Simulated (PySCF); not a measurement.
# How long does PBE0 take for Ge2SiN2H8OF4?

Ge2SiN2H8OF4 (SMILES FN(F)F.[F][GeH]([NH][SiH3])[O][GeH3]) has 18 atoms, and is taken here as neutral and with spin multiplicity 1. An NMR calculation at the PBE0/pcSseg-1 level (265 basis functions) needed 2.4 min in PySCF, on 1 thread of an Arm Neoverse V1. Every run below took under five minutes.

Neighbour distances include: Ge–F 1.76 Å, Ge–O 1.71 to 1.75 Å, Ge–N 1.80 Å, Si–N 1.74 Å. No bond of normal length joins Ge2SiNH8OF and NF3, which come within 2.76 Å. NMR calculation with field gradients, computed with PySCF 2.14.0 (with in-house routines). Settings: pcSseg-1 (265 functions); density fitting. PBE0 took 2.4 min on 1 thread of an Arm Neoverse V1. Result: mean H shielding 27.18 ppm, HOMO–LUMO gap 7.64 eV.

The geometry is the same as above. TDDFT calculation with polarisability, run with PySCF 2.14.0 (with in-house routines). Settings: 3-21G (136 functions); density fitting. OPBE (1 singlet) took 47 s on 1 thread of an Arm Neoverse V1. Result: lowest singlet excitation 5.32 eV, HOMO–LUMO gap 5.31 eV.

Times are wall-clock times, each measured once on a shared host, where other jobs can slow it. The results hold for the settings shown, and need not be converged.
